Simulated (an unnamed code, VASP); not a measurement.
# The cost of calculations on EuPtSi3

The system is a crystal of composition EuPtSi3. A relaxation at fixed volume at the r²SCAN level (5 atoms, 14×14×14 k mesh) needed 21 min in the unnamed code, on 4 threads of an AMD EPYC (Zen 3).

Starting cell: 5 atoms, space group I4mm, edges of 5.759 Å, angles of 136.1°, 136.1° and 63.8°, 18.12 Å³ per atom. Relaxation at fixed volume, computed with the unnamed code. Further output: populations. Settings: plane waves to 500 eV with PAW; a 14×14×14 k mesh; spin-polarised. r²SCAN took 21 min on 4 threads of an AMD EPYC (Zen 3). Result: no gap, net moment 6.75 μB.

The cell is the same as at the start above. Single point with forces, stress and populations, computed with VASP 6.6.1. Settings: plane waves to 600 eV with PAW (Eu, Pt, Si); a 6×6×6 k mesh; spin-polarised; PBE. Result: no gap, pressure −0.1 GPa, largest force 0.027 eV/Å, net moment 6.75 μB.

The r²SCAN run was launched with `dft run input.yaml --threads 4 --pin off --max-ram 10240MiB --backend cpu --events-out ev --progress --plain --runs-dir out`.

Times are wall-clock times, each measured once on a host shared with other jobs, which makes it rough. The unnamed code was a development build of December 2026, and later builds may differ in speed. With spin, its times can include a search for a lower state. Results belong to these settings; their convergence is not shown here.
